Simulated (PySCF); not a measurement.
Timings for GeH2SClF: RPA@PBE and G₀W₀@PBE0

The system is GeH2SClF in a periodic box. A run at the G₀W₀@PBE0 level (6 atoms, 1×1×1 k mesh) finished in 33 s in PySCF, on 2 threads of an Intel Xeon at 2.7 GHz, building on an earlier run. Every run below took under a minute.

Cell: 6 atoms, edges of 12.000, 13.000 and 13.000 Å, angles of 90°. Single points, computed with PySCF 2.14.0. Settings: Gaussian basis def2-svp (all-electron); a 1×1×1 k mesh; no spin polarisation; integrals read from an earlier run. Hardware for each run: 2 threads of an Intel Xeon at 2.7 GHz.

Method     Gap (eV)  Correlation energy (eV/atom)  Wall time  Notes
RPA@PBE    –         −4.596                        46 s       20 frozen bands; time includes a second solve with a finite-size correction
G₀W₀@PBE0  12.34     –                             33 s       20 frozen bands

No ratio is drawn from the two times, because of a start from an earlier run. The 12.34 eV of G₀W₀@PBE0 is a quasiparticle gap; its starting point has 7.52 eV.

The G₀W₀@PBE0 run was launched with:
    OMP_NUM_THREADS=2 python -u run.py > log

Each time is the wall time of a single run on a shared host, where other jobs can slow it. Gaps lie between the cell's highest filled and lowest empty level on the k mesh. Results belong to these settings; their convergence is not shown here.
